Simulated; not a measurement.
# BGeHO at 12 levels of theory: results, times and hardware

BGeHO has 4 atoms, and is taken here as neutral and with spin multiplicity 1. A run at the CCSDTQ/cc-pVDZ level (60 basis functions) needed 2.7 min, on one NVIDIA H100 GPU and 2 threads of an AMD EPYC 7R13 (Zen 3).

Neighbour distances: Ge–O 1.87 Å, B–O 1.25 Å, B–H 1.19 Å. Single points, computed with an electronic-structure code.

| Method | Basis | Energy (hartree) | Correlation energy (hartree) | Wall time | Hardware | Notes |
| --- | --- | --- | --- | --- | --- | --- |
| PBE | cc-pVTZ (117 functions) | −2177.27117 | – | 15 s | 1 thread, AMD EPYC 7R13 (Zen 3) | unrestricted |
| revPBE | cc-pVTZ (117 functions) | −2177.51537 | – | 16 s | 1 thread, AMD EPYC 7R13 (Zen 3) | unrestricted |
| r²SCAN | cc-pVTZ (117 functions) | −2177.63957 | – | 27 s | 1 thread, AMD EPYC 7R13 (Zen 3) | unrestricted |
| HF | cc-pVTZ (117 functions) | −2175.53518 | – | 21 s | 1 thread, AMD EPYC 7R13 (Zen 3) | unrestricted |
| B3LYP | cc-pVTZ (117 functions) | −2177.75680 | – | 19 s | 1 thread, AMD EPYC 7R13 (Zen 3) | unrestricted |
| PBE0 | cc-pVTZ (117 functions) | −2177.31733 | – | 18 s | 1 thread, AMD EPYC 7R13 (Zen 3) | unrestricted |
| ωB97M-V | cc-pVTZ (117 functions) | −2177.54704 | – | 76 s | 1 thread, AMD EPYC 7R13 (Zen 3) | unrestricted |
| B2PLYP | cc-pVTZ (117 functions) | −2177.21522 | – | 34 s | 1 thread, AMD EPYC 7R13 (Zen 3) | 16 frozen orbitals; unrestricted |
| RPA@PBE | cc-pVTZ (117 functions) | −2176.15592 | −0.67681 | 21 s | 1 thread, AMD EPYC 7R13 (Zen 3) | 16 frozen orbitals; unrestricted |
| CCSD(T) | cc-pVTZ (117 functions) | −2175.95501 | −0.47158 | 37 s | 1 thread, AMD EPYC 7R13 (Zen 3) | 16 frozen orbitals |
| CCSDT(Q) | cc-pVTZ (117 functions) | −2175.95836 | −0.47493 | 12 s | 1 × NVIDIA H100 + 2 threads, AMD EPYC 7R13 (Zen 3) | 16 frozen orbitals |
| CCSDTQ | cc-pVDZ (60 functions) | −2175.76956 | −0.39221 | 2.7 min | 1 × NVIDIA H100 + 2 threads, AMD EPYC 7R13 (Zen 3) | 16 frozen orbitals |

No ratio to PBE/cc-pVTZ is drawn for the higher levels, because of different hardware or settings or searches for a lower state. ⟨S²⟩ of the unrestricted determinant reaches 1.02, against 0.00 for a pure spin state. CCSDT(Q)/cc-pVTZ lies 3.35 millihartree below CCSD(T)/cc-pVTZ. The T1 diagnostic reaches 0.076, so coupled cluster is less dependable here than usual.

The CCSDTQ/cc-pVDZ run was launched with `dft run in.yaml --threads 2 --pin off --events-out ev --progress --plain --max-ram 24576MiB --backend cuda --devices 0, --max-vram 18GiB`.

Each time is the wall time of a single run on a shared host, where other jobs can slow it. Other jobs may have used the GPU too. The times of the program are those of a development build of December 2026. Unless noted, its times include a search for a lower state from other starts. Results belong to these settings; their convergence is not shown here.
